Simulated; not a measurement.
# How long does r²SCAN take for InGeAsH6?

InGeAsH6 has 9 atoms, and is taken here as neutral and with spin multiplicity 1. A run at the r²SCAN-D4/def2-SVP level (120 basis functions) finished in 1.4 s, on 2 threads of an Intel Xeon 6975P-C (Granite Rapids). Every run below took under ten seconds.

Neighbour distances: In–Ge 2.74 Å, As–H 1.49 to 1.51 Å, Ge–H 1.58 to 1.79 Å. No bond of normal length joins AsH3 and InGeH3, which come within 2.94 Å. Single points, computed with an electronic-structure code. Each one ran with 2 threads of an Intel Xeon 6975P-C (Granite Rapids).
- r²SCAN-D4 (def2-SVP, 120 functions; no search from other starts; core potential): 1.4 s; energy −4506.09431 hartree, HOMO–LUMO gap 3.49 eV
- HF (STO-3G, 69 functions): 0.54 s; energy −9947.24742 hartree

No ratio is drawn from the two times, since the runs differ in settings.

The r²SCAN-D4/def2-SVP run was launched with `dft run input.yaml --threads 2 --pin off --max-ram 4350MiB --events-out events.jsonl --progress --plain --runs-dir runs`.

Times are wall-clock times, each measured once on a host shared with other jobs, which makes it rough. The times of the program are those of a development build of December 2026. Unless noted, its times include a search for a lower state from other starts. Results belong to these settings; their convergence is not shown here.
